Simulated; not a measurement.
# How long does HSE06 take for Cs2HgF4?

The system is a crystal of composition Cs2HgF4. A run at the HSE06 level (7 atoms, 4×4×4 k mesh) needed 2.9 min, on 4 threads of an Arm Neoverse V1. Every run below took under five minutes.

Cell: 7 atoms, space group I4/mmm, edges of 7.963 Å, angles of 146.1°, 146.1° and 48.7°, 22.35 Å³ per atom. Single points with forces, stress and bands on a path, run with an electronic-structure code. Settings: no spin polarisation. Each run used 4 threads of an Arm Neoverse V1.

| Method | Basis | k mesh | Gap (eV) | Pressure (GPa) | Largest force (eV/Å) | Wall time | Notes |
| --- | --- | --- | --- | --- | --- | --- | --- |
| PBE | PAW, 420 eV | 8×8×8 | 2.06 | 2.2 | 0.219 | 11 s | also fields on a grid |
| r²SCAN | PAW, 500 eV | 8×8×8 | 2.59 | 0.0 | 0.003 | 16 s |  |
| HSE06 | PAW, 420 eV | 4×4×4 | 3.79 | 0.7 | 0.060 | 2.9 min |  |
| PBE0 | PAW, 420 eV | 4×4×4 | 4.54 | 0.7 | 0.051 | 2.9 min |  |

No ratio to PBE is drawn for r²SCAN, HSE06 or PBE0, since the runs differ in settings.

Starting cell: 7 atoms, space group I4/mmm, edges of 7.859 Å, angles of 145.6°, 145.6° and 49.5°, 22.08 Å³ per atom. Relaxation of cell and atoms, computed with an electronic-structure code. Settings: plane waves to 500 eV with PAW; an 8×8×8 k mesh; no spin polarisation. r²SCAN+rVV10 took 64 s on 4 threads of an Arm Neoverse V2. Result: relaxed volume 21.76 Å³/atom, gap 2.49 eV.

The HSE06 run was launched with `dft run input.yaml --threads 4 --pin off --max-ram 5529MiB --backend cpu --events-out ev --progress --plain --runs-dir out`.

Each time is the wall time of a single run on a shared host, where other jobs can slow it. The program was a development build of December 2026, and later builds may differ in speed. Gaps are read on the k mesh, which can miss the band edges. The results hold for the settings shown, and need not be converged.
